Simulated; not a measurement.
# Sn2S: results and run times by method

Sn2S has 3 atoms, and is taken here as neutral and with spin multiplicity 5, which need not be its ground state. A run at the CCSD(T)/def2-TZVPP level (142 basis functions) needed 18 s, on 4 threads of an Arm Neoverse V2, building on an earlier run. Every run below took under a minute.

Neighbour distances: Sn–Sn 3.23 Å, Sn–S 2.72 Å. Single points, computed with an electronic-structure code. Settings: unrestricted; no search from other starts. Each one ran with 4 threads of an Arm Neoverse V2.

| Method | Basis | Energy (hartree) | Correlation energy (hartree) | Wall time | Notes |
| --- | --- | --- | --- | --- | --- |
| PBE-D4 | def2-TZVP (137 functions) | −826.60770 | – | 2.1 s | core potential; started from an earlier run |
| revPBE-D4 | def2-TZVP (137 functions) | −826.81037 | – | 2.1 s | core potential; started from an earlier run |
| r²SCAN-D4 | def2-TZVP (137 functions) | −826.90928 | – | 11 s | core potential; started from an earlier run |
| HF | STO-3G (63 functions) | −12319.68421 | – | 0.85 s |  |
| CAM-B3LYP-D4 | def2-TZVP (137 functions) | −826.74548 | – | 7.0 s | core potential; started from an earlier run |
| LC-ωPBE | def2-TZVP (137 functions) | −826.69493 | – | 6.0 s | core potential; started from an earlier run |
| PBE0-D4 | def2-TZVP (137 functions) | −826.65140 | – | 4.0 s | core potential; started from an earlier run |
| B2PLYP | def2-TZVP (137 functions) | −826.22600 | – | 4.8 s | 13 frozen orbitals; core potential; started from an earlier run |
| MP2 | def2-TZVP (137 functions) | −824.96645 | −0.70408 | 2.4 s | 13 frozen orbitals; core potential; started from an earlier run |
| RPA@PBE | def2-TZVP (137 functions) | −825.25334 | −1.03547 | 4.0 s | 13 frozen orbitals; core potential; started from an earlier run |
| CCSD(T) | def2-TZVPP (142 functions) | −825.00153 | −0.73909 | 18 s | 13 frozen orbitals; core potential; started from an earlier run |

No ratio to PBE-D4/def2-TZVP is drawn for the higher levels, because of different settings or a start from an earlier run.

The CCSD(T)/def2-TZVPP run was launched with `dft run in.yaml --threads 4 --pin off --events-out ev --progress --plain --max-ram 3916MiB`.

Times are wall-clock times, each measured once on a host shared with other jobs, which makes it rough. The program was a development build of December 2026, and later builds may differ in speed. Results belong to these settings; their convergence is not shown here.
